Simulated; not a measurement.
# The cost of calculations on C4H5BN2O

C4H5BN2O (SMILES Bc1nc[nH]c1C=O) has 13 atoms, and is taken here as neutral and with spin multiplicity 1. A run at the r²SCAN-D4/def2-SVP level (137 basis functions) finished in 1.5 s, on 2 threads of an Intel Xeon 6975P-C (Granite Rapids).

Neighbour distances include: C–O 1.21 Å, C–N 1.30 to 1.37 Å, C–C 1.40 to 1.44 Å, B–C 1.54 Å. Single points, run with an electronic-structure code. Hardware for each run: 2 threads of an Intel Xeon 6975P-C (Granite Rapids).
- r²SCAN-D4 (def2-SVP, 137 functions; no search from other starts): 1.5 s; energy −364.51513 hartree, HOMO–LUMO gap 3.08 eV
- HF (STO-3G, 45 functions): 0.20 s; energy −358.16982 hartree

No ratio is drawn from the two times, since the runs differ in settings.

The r²SCAN-D4/def2-SVP run was launched with `dft run input.yaml --threads 2 --pin off --max-ram 5220MiB --events-out events.jsonl --progress --plain --runs-dir runs`.

Times are wall-clock times, each measured once on a host shared with other jobs, which makes it rough. The program was a development build of December 2026, and later builds may differ in speed. Unless noted, its times include a search for a lower state from other starts. Results belong to these settings; their convergence is not shown here.
